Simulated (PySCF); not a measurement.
# C6H10NO: results and run times by method

C6H10NO (SMILES CN=CC1([O-])CCC1) has 18 atoms, and is taken here with a charge of −1 and with spin multiplicity 1. An NMR calculation at the PBE0/pcSseg-1 level (186 basis functions) needed 21 s in PySCF, on 1 thread of an Arm Neoverse V2. Every run below took under a minute.

Neighbour distances: C–O 1.32 Å, C–N 1.27 to 1.43 Å, C–C 1.50 to 1.58 Å, C–H 1.09 to 1.11 Å. NMR calculations, computed with PySCF 2.14.0 (with in-house routines). Settings: pcSseg-1 (186 functions); density fitting. Each one ran with 1 thread of an Arm Neoverse V2.
- OLYP: 38 s; mean C shielding 118.5 ppm, mean H shielding 29.21 ppm, HOMO–LUMO gap 3.16 eV
- PBE0: 21 s; mean C shielding 120.4 ppm, mean H shielding 29.19 ppm, HOMO–LUMO gap 5.29 eV

With matching settings and hardware, PBE0 took about 0.55 times as long as OLYP. A ratio under one can come from fewer iterations or a quieter host.

Times are wall-clock times, each measured once on a host shared with other jobs, which makes it rough. The results hold for the settings shown, and need not be converged.
